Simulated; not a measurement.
# CH3AlFGe at 2 levels of theory: results, times and hardware

CH3AlFGe has 7 atoms, and is taken here as neutral and with spin multiplicity 2. A run at the r²SCAN-D4/def2-SVP level (93 basis functions) needed 3.9 s, on 2 threads of an Intel Xeon Platinum 8375C (Ice Lake).

Neighbour distances: Ge–C 1.98 Å, Al–C 1.90 Å, F–H 0.99 Å, C–H 1.11 Å. No bond of normal length joins CHAlGe, HF and H, which come within 1.48 Å. Single points, computed with an electronic-structure code. Settings: unrestricted. Each run used 2 threads of an Intel Xeon Platinum 8375C (Ice Lake).
- r²SCAN-D4 (def2-SVP, 93 functions; no search from other starts): 3.9 s; energy −2458.49849 hartree
- HF (STO-3G, 40 functions): 1.2 s; energy −2427.69172 hartree

No ratio is drawn from the two times, since the runs differ in settings.

The r²SCAN-D4/def2-SVP run was launched with `dft run input.yaml --threads 2 --pin off --max-ram 4350MiB --events-out events.jsonl --progress --plain --runs-dir runs`.

Each time is the wall time of a single run on a host shared with other jobs, which makes it rough. The times of the program are those of a development build of December 2026. Unless noted, its times include a search for a lower state from other starts. Results belong to these settings; their convergence is not shown here.
